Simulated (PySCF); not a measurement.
# The cost of calculations on C2H5NO2

C2H5NO2 (SMILES [NH3+]CC(=O)[O-]) has 10 atoms, and is taken here as neutral and with spin multiplicity 1. An NMR calculation at the B3LYP/pcSseg-1 level (110 basis functions) took 9.6 s in PySCF, on 1 thread of an Intel Xeon at 2.3 GHz. Every run below took under a minute.

Neighbour distances include: C–O 1.25 to 1.28 Å, C–N 1.51 Å, C–C 1.55 Å, N–H 1.02 to 1.06 Å. NMR calculations, computed with PySCF 2.14.0 (with in-house routines). Settings: pcSseg-1 (110 functions); density fitting. Each run used 1 thread of an Intel Xeon at 2.3 GHz.

| Method | Mean C shielding (ppm) | Mean H shielding (ppm) | HOMO–LUMO gap (eV) | Wall time | Notes |
| --- | --- | --- | --- | --- | --- |
| PBE | 80.8 | 26.75 | 3.37 | 20 s |  |
| B3LYP | 75.4 | 26.79 | 5.14 | 9.6 s |  |
| PBE0 | 81.2 | 26.68 | 5.82 | 14 s | also fields on a grid |

No ratio to PBE is drawn for B3LYP or PBE0, because of different settings or possibly different loads on the hosts. A busy host probably lengthened the run of PBE.

Each time is the wall time of a single run on a host shared with other jobs, which makes it rough. Results belong to these settings; their convergence is not shown here.
